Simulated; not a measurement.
# What PBE and r²SCAN cost for RbPdCl3

The system is a crystal of composition RbPdCl3. A run at the r²SCAN level (10 atoms, 3×3×3 k mesh) finished in 19 s, on 1 thread of an Arm Neoverse V2. Every run below took under a minute.

Starting cell: 10 atoms, space group P6_3/mmc, edges of 6.305, 6.305 and 8.808 Å, angles of 90°, 90° and 120°, 30.33 Å³ per atom. Relaxation of cell and atoms, run with an electronic-structure code. Settings: plane waves to 420 eV with PAW; a 2×2×2 k mesh; no spin polarisation. PBE took 19 s on 1 thread of an Intel Xeon 6975P-C (Granite Rapids). Result: relaxed volume 26.25 Å³/atom, no gap.

Another cell: 10 atoms, space group P6_3/mmc, edges of 6.928, 6.928 and 5.883 Å, angles of 90°, 90° and 120°, 24.46 Å³ per atom. Single point with forces, stress and fields on a grid, run with an electronic-structure code. Settings: plane waves to 500 eV with PAW; a 3×3×3 k mesh; no spin polarisation. r²SCAN took 19 s on 1 thread of an Arm Neoverse V2. Result: gap 0.13 eV, pressure 6.4 GPa, largest force 1.778 eV/Å.

The forces show that the atoms are well away from equilibrium.

The r²SCAN run was launched with `dft run input.yaml --threads 1 --pin off --max-ram 2560MiB --backend cpu --events-out ev --progress --plain --runs-dir out`.

Each time is the wall time of a single run on a shared host, where other jobs can slow it. The program was a development build of December 2026, and later builds may differ in speed. Gaps are read on the k mesh, which can miss the band edges. The 2×2×2 mesh is coarse, and a denser one would cost more. The results hold for the settings shown, and need not be converged.
